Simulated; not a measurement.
# How long does CCSD(T) take for C2H4BO?

C2H4BO has 8 atoms, and is taken here as neutral and with spin multiplicity 2. A run at the CCSD(T)/def2-SVP level (76 basis functions) finished in 12 s, on 1 thread of an Arm Neoverse V2. Every run below took under a minute.

Neighbour distances include: C–O 1.45 Å, B–O 1.38 Å, C–C 1.50 Å, B–C 1.55 Å. Single points, computed with an electronic-structure code. Settings: def2-SVP (76 functions); unrestricted. Hardware for each run: 1 thread of an Arm Neoverse V2.

| Method | Energy (hartree) | Correlation energy (hartree) | Wall time | Notes |
| --- | --- | --- | --- | --- |
| PBE | −178.27738 | – | 2.0 s |  |
| SVWN5 | −176.95187 | – | 1.0 s |  |
| r²SCAN | −178.40107 | – | 4.5 s |  |
| HF | −177.43955 | – | 0.62 s |  |
| B3LYP | −178.50960 | – | 2.4 s |  |
| PBE0-D4 | −178.29956 | – | 2.2 s |  |
| ωB97M-V | −178.42675 | – | 11 s |  |
| B2PLYP | −178.31624 | – | 3.3 s | 4 frozen orbitals |
| MP2 | −177.94721 | −0.50766 | 0.74 s | 4 frozen orbitals |
| RPA@PBE | −178.24231 | −0.83812 | 2.8 s | 4 frozen orbitals |
| CCSD(T) | −178.00216 | −0.56261 | 12 s | 4 frozen orbitals |

No ratio to PBE is drawn for the higher levels, because of different settings or searches for a lower state. MP2 gives 90 % of the correlation energy of CCSD(T).

The CCSD(T) run was launched with `dft run in.yaml --threads 1 --pin off --max-ram 3480MiB --events-out events.jsonl --progress --plain --runs-dir runs`.

Times are wall-clock times, each measured once on a host shared with other jobs, which makes it rough. The times of the program are those of a development build of December 2026. Unless noted, its times include a search for a lower state from other starts. Results belong to these settings; their convergence is not shown here.
